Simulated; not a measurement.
# Timings for Si2H: wPBEh and ωB97X-V

Si2H has 3 atoms, and is taken here with a charge of +2 and with spin multiplicity 2. A run at the ωB97X-V/def2-SVPD level (56 basis functions) finished in 14 s, on 4 threads of an Arm Neoverse V1. Every run below took under a minute.

Neighbour distances: Si–Si 2.27 Å, Si–H 1.49 Å. Single points, computed with an electronic-structure code. Settings: unrestricted. Hardware for each run: 4 threads of an Arm Neoverse V1.
- wPBEh (cc-pVTZ, 82 functions; no search from other starts; also forces): 5.5 s; energy −578.42507 hartree
- ωB97X-V (def2-SVPD, 56 functions): 14 s; energy −578.33111 hartree

No cost ratio is given, since the runs differ in settings.

The ωB97X-V/def2-SVPD run was launched with `dft run in.yaml --threads 4 --pin off --events-out ev --progress --plain --max-ram 3916MiB`.

Times are wall-clock times, each measured once on a shared host, where other jobs can slow it. The program was a development build of December 2026, and later builds may differ in speed. Unless noted, its times include a search for a lower state from other starts. Results belong to these settings; their convergence is not shown here.
